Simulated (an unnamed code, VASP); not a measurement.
# The cost of calculations on Al23N24

The system is a supercell of composition Al23N24 with a charge of −1 per cell. A run at the r²SCAN level (47 atoms, 3×4×2 k mesh) needed 5.3 min in the unnamed code, on 4 threads of an Arm Neoverse V1.

Starting cell: 47 atoms, edges of 8.023 Å, angles of 85°, 10.87 Å³ per atom. Relaxation of the atoms, run with VASP 6.6.1. Settings: plane waves to 520 eV with PAW (Al, N); a 2×2×2 shifted k mesh; no spin polarisation; PBE. Result: no gap.

Another structure of this composition: 47 atoms, edges of 9.339, 6.226 and 9.962 Å, angles of 90°, 90° and 120°, 10.67 Å³ per atom. Single point with forces, stress, populations, fields on a grid and field gradients, computed with the unnamed code. Settings: plane waves to 500 eV with PAW; a 3×4×2 k mesh; spin-polarised. r²SCAN took 5.3 min on 4 threads of an Arm Neoverse V1. Result: gap 0.15 eV, largest force 0.193 eV/Å, net moment 2.00 μB.

The r²SCAN run was launched with `dft run input.yaml --threads 4 --pin off --max-ram 10240MiB --backend cpu --events-out ev --progress --plain --runs-dir out`.

Times are wall-clock times, each measured once on a shared host, where other jobs can slow it. The times of the unnamed code are those of a development build of December 2026. With spin, its times can include a search for a lower state. Gaps lie between the cell's highest filled and lowest empty level on the k mesh. Results belong to these settings; their convergence is not shown here.
